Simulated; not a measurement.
# Ga32SiP31: results and run times by method

The system is a supercell of composition Ga32SiP31 with a charge of +1 per cell. A run at the HSE06 level (64 atoms, 1×1×1 shifted k mesh) finished in 42 s, on one NVIDIA GB200 GPU and 8 threads of an Arm Neoverse V2.

Cell: 64 atoms, edges of 10.877 Å, angles of 90°, 20.11 Å³ per atom. Single point with forces, populations and analysis of states, computed with an electronic-structure code. Settings: plane waves to 420 eV with PAW; a 1×1×1 shifted k mesh; spin-polarised; symmetry off. HSE06 took 42 s on one NVIDIA GB200 GPU and 8 threads of an Arm Neoverse V2. Result: largest force 0.314 eV/Å.

At one k point in this cell, the results of HSE06 may be off.

Starting cell: 64 atoms, edges of 10.877 Å, angles of 90°, 20.11 Å³ per atom. Its atoms' positions may differ from those above. Relaxation of the atoms, computed with an electronic-structure code. Further output: populations. Settings: plane waves to 420 eV with PAW; a 1×1×1 shifted k mesh; no spin polarisation; symmetry off. PBEsol took 5.6 s on one NVIDIA GB200 GPU and 8 threads of an Arm Neoverse V2. Result: gap 0.05 eV.

The HSE06 run was launched with `dft run in.yaml --threads 8 --pin off --max-ram 118750MiB --runs-dir r --events-out ev --progress --plain --backend cuda --devices 0, --max-vram 170GiB`.

Times are wall-clock times, each measured once on a shared host, where other jobs can slow it. Other jobs may have used the GPU too. The program was a development build of December 2026, and later builds may differ in speed. With spin, its times can include a search for a lower state. Gaps lie between the cell's highest filled and lowest empty level on the k mesh. The results hold for the settings shown, and need not be converged.
